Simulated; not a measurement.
# C3H4BBrN2: results and run times by method

C3H4BBrN2 (SMILES Bc1[nH]ncc1Br) has 11 atoms, and is taken here as neutral and with spin multiplicity 1. A run at the CCSD(T)/def2-SVP level (136 basis functions) took 80 s, on 2 threads of an Intel Xeon at 2.5 GHz (Skylake/Cascade Lake). Every run below took under five minutes.

Neighbour distances include: C–Br 1.86 Å, N–N 1.32 Å, C–N 1.34 to 1.38 Å, C–C 1.40 to 1.41 Å. Single points, run with an electronic-structure code. Hardware for each run: 2 threads of an Intel Xeon at 2.5 GHz (Skylake/Cascade Lake).
- MP2 (def2-TZVPP, 290 functions; 15 frozen orbitals): 35 s; energy −2823.22949 hartree, correlation energy −1.25461 hartree
- CCSD(T) (def2-SVP, 136 functions; 15 frozen orbitals): 80 s; energy −2822.48092 hartree, correlation energy −1.10196 hartree

No ratio is drawn from the two times, since the runs differ in settings.

Another geometry was used too. Neighbour distances include: C–Br 1.87 Å, N–N 1.32 Å, C–N 1.32 to 1.36 Å, C–C 1.40 Å. Single point, run with an electronic-structure code. Settings: def2-SVP (136 functions); no search from other starts. r²SCAN-D4 took 4.8 s on 2 threads of an Intel Xeon at 2.5 GHz (Skylake/Cascade Lake). Result: energy −2824.55183 hartree, HOMO–LUMO gap 3.49 eV.

The CCSD(T)/def2-SVP run was launched with `dft run input.yaml --threads 2 --pin off --max-ram 5220MiB --events-out events.jsonl --progress --plain --runs-dir runs`.

Times are wall-clock times, each measured once on a host shared with other jobs, which makes it rough. The times of the program are those of a development build of December 2026. Unless noted, its times include a search for a lower state from other starts. Results belong to these settings; their convergence is not shown here.
